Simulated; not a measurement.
# How long does CCSD(T) take for C5H7GeNO?

C5H7GeNO (SMILES [GeH3][O]c1cccnc1) has 15 atoms, and is taken here as neutral and with spin multiplicity 1. A run at the CCSD(T)/def2-SVP level (165 basis functions) took 85 s, on 4 threads of an Arm Neoverse V1.

Neighbour distances include: Ge–O 1.81 Å, C–O 1.35 Å, C–N 1.33 to 1.34 Å, C–C 1.40 to 1.41 Å. Single points, run with an electronic-structure code. Each run used 4 threads of an Arm Neoverse V1.

| Method | Basis | Energy (hartree) | Correlation energy (hartree) | HOMO–LUMO gap (eV) | Dipole (D) | Wall time | Notes |
| --- | --- | --- | --- | --- | --- | --- | --- |
| PBE0 | def2-SVPD (237 functions) | −2400.60551 | – | 5.97 | 3.99 | 9.9 s | also forces |
| MP2 | def2-TZVPP (363 functions) | −2399.68964 | −1.47469 | – | – | 16 s | 16 frozen orbitals |
| CCSD(T) | def2-SVP (165 functions) | −2398.89452 | −1.30976 | – | – | 85 s | 16 frozen orbitals |

No ratio to PBE0/def2-SVPD is drawn for MP2/def2-TZVPP or CCSD(T)/def2-SVP, since the runs differ in settings.

Another geometry was used too. Neighbour distances include: Ge–O 1.76 Å, C–O 1.35 Å, C–N 1.32 Å, C–C 1.38 to 1.40 Å. Single point, run with an electronic-structure code. Settings: def2-SVP (165 functions); no search from other starts. r²SCAN-D4 took 2.7 s on 4 threads of an Arm Neoverse V1. Result: energy −2401.03248 hartree.

The CCSD(T)/def2-SVP run was launched with `dft run input.yaml --threads 4 --pin off --max-ram 7830MiB --events-out events.jsonl --progress --plain --runs-dir runs`.

Each time is the wall time of a single run on a host shared with other jobs, which makes it rough. The times of the program are those of a development build of December 2026. Unless noted, its times include a search for a lower state from other starts. Results belong to these settings; their convergence is not shown here.
